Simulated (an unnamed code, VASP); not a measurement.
# In5Al11As11P5 at 2 levels of theory: results, times and hardware

The system is an interface cell of composition In5Al11As11P5. A run at the HSE06 level (32 atoms, 4×4×1 k mesh) finished in 54 s in the unnamed code, on one NVIDIA GB300 GPU and 8 threads of an Arm Neoverse V2.

Cell: 32 atoms, edges of 4.012, 4.012 and 46.415 Å, angles of 90°. Single point with forces, populations and analysis of states, run with the unnamed code. Settings: plane waves to 420 eV with PAW; a 4×4×1 k mesh; no spin polarisation. HSE06 took 54 s on one NVIDIA GB300 GPU and 8 threads of an Arm Neoverse V2. Result: gap 1.83 eV, largest force 0.046 eV/Å.

Another structure of this composition: 32 atoms, edges of 4.012, 4.012 and 46.285 Å, angles of 90°. Single point with forces and stress, run with VASP 6.6.1. Settings: plane waves to 400 eV with PAW (Al, As, In_d, P); a 6×6×1 k mesh; no spin polarisation; PBEsol. Result: gap 0.91 eV, largest force 1.698 eV/Å.

The forces show that the atoms are well away from equilibrium.

The HSE06 run was launched with `dft run in.yaml --threads 8 --pin off --max-ram 76000MiB --runs-dir r --events-out ev --progress --plain --backend cuda --devices 0,`.

Each time is the wall time of a single run on a shared host, where other jobs can slow it. Other jobs may have used the GPU too. The unnamed code was a development build of December 2026, and later builds may differ in speed. Gaps lie between the cell's highest filled and lowest empty level on the k mesh. The results hold for the settings shown, and need not be converged.
